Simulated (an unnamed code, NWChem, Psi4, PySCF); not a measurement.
# The cost of calculations on BH2I

BH2I (SMILES BI) has 4 atoms, and is taken here as neutral and with spin multiplicity 1. A run at the full CI/STO-3G level (34 basis functions) finished in 6.3 s in the unnamed code, on 1 thread of an Arm Neoverse V1.

Neighbour distances: B–I 2.08 Å, B–H 1.17 Å. Single points, run with the unnamed code. Settings: STO-3G (34 functions). Each one ran with 1 thread of an Arm Neoverse V1.

| Method | Energy (hartree) | Correlation energy (hartree) | Wall time | Notes |
| --- | --- | --- | --- | --- |
| BLYP | −6878.42292 | – | 1.6 s |  |
| PBE | −6877.89696 | – | 1.6 s |  |
| r²SCAN | −6878.74594 | – | 4.2 s |  |
| HF | −6876.23148 | – | 0.34 s |  |
| B3LYP | −6878.58813 | – | 1.7 s |  |
| HSE06 | −6878.28568 | – | 1.9 s |  |
| ωB97M-V | −6878.68191 | – | 19 s |  |
| B2PLYP | −6878.02569 | – | 2.4 s | 19 frozen orbitals |
| MP2 | −6876.27636 | −0.04487 | 0.38 s | 19 frozen orbitals |
| RPA@PBE | −6876.33038 | −0.10849 | 2.3 s | 19 frozen orbitals |
| CCSD(T) | −6876.29304 | −0.06156 | 0.49 s | 19 frozen orbitals |
| CCSDT | −6876.29344 | −0.06196 | 0.69 s | 19 frozen orbitals |
| CCSDT(Q) | −6876.29341 | −0.06192 | 0.77 s | 19 frozen orbitals |
| CCSDTQ | −6876.29337 | −0.06189 | 14 s | 19 frozen orbitals |
| full CI | −6876.29336 | – | 6.3 s | 19 frozen orbitals |

On like hardware and at like settings, B2PLYP took about 1.5 times as long as PBE, RPA@PBE about 1.5 times and full CI about 4.0 times. No ratio to PBE is drawn for some of the others, because of different settings or a very short run. CCSDTQ lies 0.33 millihartree below CCSD(T).

The geometry is the same as above. Single points, run with PySCF 2.14.0. Settings: STO-6G (34 functions). Hardware for each run: 1 thread of an Arm Neoverse V1.

| Method | Energy (hartree) | Correlation energy (hartree) | HOMO–LUMO gap (eV) | Dipole (D) | Notes |
| --- | --- | --- | --- | --- | --- |
| PBE | −6913.27105 | – | 3.85 | 0.31 |  |
| r²SCAN | −6914.08758 | – | 4.49 | 0.48 |  |
| B3LYP | −6913.93176 | – | 5.69 | 0.49 |  |
| B2PLYP | −6913.31248 | – | – | – | 19 frozen orbitals |
| MP2 | −6911.46418 | −0.04478 | – | – | 19 frozen orbitals |
| CISD | −6911.47818 | −0.05877 | – | – | 19 frozen orbitals |
| CCSD(T) | −6911.48094 | −0.06153 | – | – | 19 frozen orbitals |
| CCSDT | −6911.48133 | −0.06192 | – | – | 19 frozen orbitals |

CCSDT lies 0.39 millihartree below CCSD(T).

The geometry is the same as above. Single points, run with Psi4 1.11. Settings: def2-SVPD (71 functions); core potential. Each run used 1 thread of an Intel Xeon Platinum 8375C (Ice Lake).

| Method | Energy (hartree) | Correlation energy (hartree) | HOMO–LUMO gap (eV) | Dipole (D) | Notes |
| --- | --- | --- | --- | --- | --- |
| ωB97M-V | −323.68645 | – | 9.50 | 0.38 |  |
| B2PLYP | −323.41497 | – | – | – | 5 frozen orbitals; density fitting for correlation |
| MP3 | −322.72071 | −0.23603 | – | – | 5 frozen orbitals |

No ratio to ωB97M-V is drawn for B2PLYP or MP3, since the runs differ in settings.

The geometry is the same as above. Single points, run with NWChem 7.3.0. Settings: core potential. Each run used 1 thread of an AMD EPYC 9R14 (Zen 4).

| Method | Basis | Energy (hartree) | Correlation energy (hartree) | HOMO–LUMO gap (eV) | Dipole (D) | Notes |
| --- | --- | --- | --- | --- | --- | --- |
| HF | def2-SVP (50 functions) | −322.48307 | – | 11.48 | 0.87 | also forces |
| PBE0 | def2-SVP (50 functions) | −323.69937 | – | – | 0.29 | also forces |
| B2PLYP | def2-SVPD (71 functions) | −323.41498 | – | – | – | 5 frozen orbitals |
| MP2 | def2-SVP (50 functions) | −322.68898 | −0.20591 | – | – | 5 frozen orbitals; also forces |

No ratio to HF/def2-SVP is drawn for PBE0/def2-SVP, B2PLYP/def2-SVPD or MP2/def2-SVP, since the runs differ in settings.

The full CI/STO-3G run was launched with `dft run input.yaml --threads 1 --pin off --max-ram 2610MiB --events-out events.jsonl --progress --plain --runs-dir runs`.

Each time is the wall time of a single run on a host shared with other jobs, which makes it rough. The times of the unnamed code are those of a development build of December 2026. Unless noted, its times include a search for a lower state from other starts. The results hold for the settings shown, and need not be converged.
